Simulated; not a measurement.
What HF and r²SCAN cost for CH4FNSi

CH4FNSi (SMILES FC=[NH+][SiH2]) has 8 atoms, and is taken here with a charge of +1 and with spin multiplicity 2. A run at the r²SCAN-D4/def2-SVP level (80 basis functions) needed 0.88 s, on 2 threads of an Intel Xeon 6975P-C (Granite Rapids).

Neighbour distances include: Si–N 1.73 Å, C–F 1.31 Å, C–N 1.33 Å, Si–H 1.44 Å. Single points, computed with an electronic-structure code. Settings: unrestricted. Each run used 2 threads of an Intel Xeon 6975P-C (Granite Rapids).

Method     Basis                    Energy (hartree)  Wall time  Notes
r²SCAN-D4  def2-SVP (80 functions)  −483.90983        0.88 s     no search from other starts
HF         STO-3G (28 functions)    −476.88612        0.12 s

No ratio is drawn from the two times, since the runs differ in settings. ⟨S²⟩ of the unrestricted determinant reaches 0.96, against 0.75 for a pure spin state.

The r²SCAN-D4/def2-SVP run was launched with:
    dft run input.yaml --threads 2 --pin off --max-ram 4350MiB --events-out events.jsonl --progress --plain --runs-dir runs

Times are wall-clock times, each measured once on a host shared with other jobs, which makes it rough. The times of the program are those of a development build of December 2026. Unless noted, its times include a search for a lower state from other starts. The results hold for the settings shown, and need not be converged.
